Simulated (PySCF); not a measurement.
# What HCTH407 and PBE0 cost for CH7BGeO2

CH7BGeO2 (SMILES COB[O][GeH3]) has 12 atoms, and is taken here as neutral and with spin multiplicity 1. An NMR calculation at the PBE0/pcSseg-1 level (144 basis functions) needed 16 s in PySCF, on 1 thread of an Arm Neoverse V2.

Neighbour distances include: Ge–O 1.77 Å, C–O 1.41 Å, B–O 1.34 to 1.35 Å, Ge–H 1.50 Å. NMR calculations, run with PySCF 2.14.0 (with in-house routines). Settings: density fitting. Each run used 1 thread of an Arm Neoverse V2.

| Method | Basis | Mean C shielding (ppm) | Mean H shielding (ppm) | HOMO–LUMO gap (eV) | Wall time | Notes |
| --- | --- | --- | --- | --- | --- | --- |
| HCTH407 | def2-SVP (123 functions) | 138.9 | 27.30 | 6.93 | 6.9 s | continuum solvent, dimethylsulfoxide |
| CAM-B3LYP | aug-cc-pVDZ (191 functions) | 143.8 | 27.35 | 10.20 | 24 s | also field gradients |
| PBE0 | pcSseg-1 (144 functions) | 130.8 | 27.31 | 9.34 | 16 s | also field gradients and fields on a grid |

No ratio to HCTH407/def2-SVP is drawn for CAM-B3LYP/aug-cc-pVDZ or PBE0/pcSseg-1, since the runs differ in settings.

Each time is the wall time of a single run on a host shared with other jobs, which makes it rough. The results hold for the settings shown, and need not be converged.
